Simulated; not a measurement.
# How long does r²SCAN take for C4H12Ge?

C4H12Ge (SMILES CC[CH2][GeH2][CH3]) has 17 atoms, and is taken here as neutral and with spin multiplicity 1. A run at the r²SCAN-D4/def2-SVP level (148 basis functions) needed 1.7 s, on 2 threads of an Intel Xeon Platinum 8488C (Sapphire Rapids). Every run below took under ten seconds.

Neighbour distances: Ge–C 1.97 to 1.98 Å, C–C 1.52 Å, Ge–H 1.51 Å, C–H 1.09 Å. Single points, computed with an electronic-structure code. Hardware for each run: 2 threads of an Intel Xeon Platinum 8488C (Sapphire Rapids).

| Method | Basis | Energy (hartree) | Wall time | Notes |
| --- | --- | --- | --- | --- |
| r²SCAN-D4 | def2-SVP (148 functions) | −2236.16626 | 1.7 s | no search from other starts |
| HF | STO-3G (50 functions) | −2208.41677 | 0.26 s |  |

No cost ratio is given, since the runs differ in settings.

The r²SCAN-D4/def2-SVP run was launched with `dft run input.yaml --threads 2 --pin off --max-ram 4350MiB --events-out events.jsonl --progress --plain --runs-dir runs`.

Each time is the wall time of a single run on a shared host, where other jobs can slow it. The program was a development build of December 2026, and later builds may differ in speed. Unless noted, its times include a search for a lower state from other starts. The results hold for the settings shown, and need not be converged.
